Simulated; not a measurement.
# What PBE and PBE0 cost for Cr2O2

Cr2O2 has 4 atoms, and is taken here with a charge of +1 and with spin multiplicity 2. A run at the PBE0-D4/def2-TZVP level (152 basis functions) took 11 s, on 4 threads of an Arm Neoverse V2, building on an earlier run. Every run below took under a minute.

Neighbour distances: Cr–Cr 1.78 Å, Cr–O 1.57 to 1.90 Å. Single points, run with an electronic-structure code. Settings: def2-TZVP (152 functions); unrestricted; no search from other starts; started from an earlier run. Each run used 4 threads of an Arm Neoverse V2.

| Method | Energy (hartree) | Wall time |
| --- | --- | --- |
| PBE-D4 | −2238.57065 | 4.2 s |
| r²SCAN-D4 | −2239.00398 | 10 s |
| PBE0-D4 | −2238.47385 | 11 s |

No ratio to PBE-D4 is drawn for r²SCAN-D4 or PBE0-D4, because of a start from an earlier run. ⟨S²⟩ of the unrestricted determinant reaches 2.66, against 0.75 for a pure spin state.

The PBE0-D4 run was launched with `dft run in.yaml --threads 4 --pin off --events-out ev --progress --plain --max-ram 3916MiB`.

Each time is the wall time of a single run on a host shared with other jobs, which makes it rough. The times of the program are those of a development build of December 2026. Results belong to these settings; their convergence is not shown here.
